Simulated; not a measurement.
Timings for C5H5N2S: r²SCAN, CCSD(T) and more

C5H5N2S (SMILES C[n+]1csc(C#N)c1) has 13 atoms, and is taken here with a charge of +1 and with spin multiplicity 1. A run at the CCSD(T)/def2-SVP level (141 basis functions) took 44 s, on 4 threads of an Arm Neoverse N1.

Neighbour distances: C–S 1.68 to 1.74 Å, C–N 1.16 to 1.47 Å, C–C 1.37 to 1.42 Å, C–H 1.09 to 1.10 Å. Single points, computed with an electronic-structure code. Each one ran with 4 threads of an Arm Neoverse N1.

Method   Basis                       Energy (hartree)  Correlation energy (hartree)  Wall time  Notes
MP2      def2-TZVPP (329 functions)  −699.87228        −1.33817                      16 s       12 frozen orbitals
CCSD(T)  def2-SVP (141 functions)    −699.24035        −1.18786                      44 s       12 frozen orbitals

No ratio is drawn from the two times, since the runs differ in settings.

Another geometry was used too. Neighbour distances: C–S 1.69 to 1.74 Å, C–N 1.14 to 1.44 Å, C–C 1.37 to 1.41 Å, C–H 1.08 to 1.09 Å. Single point, run with an electronic-structure code. Settings: def2-SVP (141 functions); no search from other starts. r²SCAN-D4 took 3.3 s on 4 threads of an Arm Neoverse N1. Result: energy −700.39616 hartree.

The CCSD(T)/def2-SVP run was launched with:
    dft run input.yaml --threads 4 --pin off --max-ram 7830MiB --events-out events.jsonl --progress --plain --runs-dir runs

Times are wall-clock times, each measured once on a host shared with other jobs, which makes it rough. The times of the program are those of a development build of December 2026. Unless noted, its times include a search for a lower state from other starts. The results hold for the settings shown, and need not be converged.
